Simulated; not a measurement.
# Timings for AlB2H6: HF and r²SCAN

AlB2H6 (SMILES [BH3-][BH2-][AlH+]) has 9 atoms, and is taken here with a charge of −1 and with spin multiplicity 1. A run at the r²SCAN-D4/def2-SVPD level (112 basis functions) took 0.99 s, on 2 threads of an Intel Xeon 6975P-C (Granite Rapids).

Neighbour distances: Al–B 2.02 Å, B–B 1.80 Å, Al–H 1.76 Å, B–H 1.22 to 1.27 Å. Single points, computed with an electronic-structure code. Each one ran with 2 threads of an Intel Xeon 6975P-C (Granite Rapids).

| Method | Basis | Energy (hartree) | HOMO–LUMO gap (eV) | Wall time | Notes |
| --- | --- | --- | --- | --- | --- |
| r²SCAN-D4 | def2-SVPD (112 functions) | −295.50178 | 2.26 | 0.99 s | no search from other starts |
| HF | STO-3G (25 functions) | −290.99051 | – | 0.08 s |  |

No ratio is drawn from the two times, since the runs differ in settings.

The r²SCAN-D4/def2-SVPD run was launched with `dft run input.yaml --threads 2 --pin off --max-ram 4350MiB --events-out events.jsonl --progress --plain --runs-dir runs`.

Times are wall-clock times, each measured once on a shared host, where other jobs can slow it. The times of the program are those of a development build of December 2026. Unless noted, its times include a search for a lower state from other starts. Results belong to these settings; their convergence is not shown here.
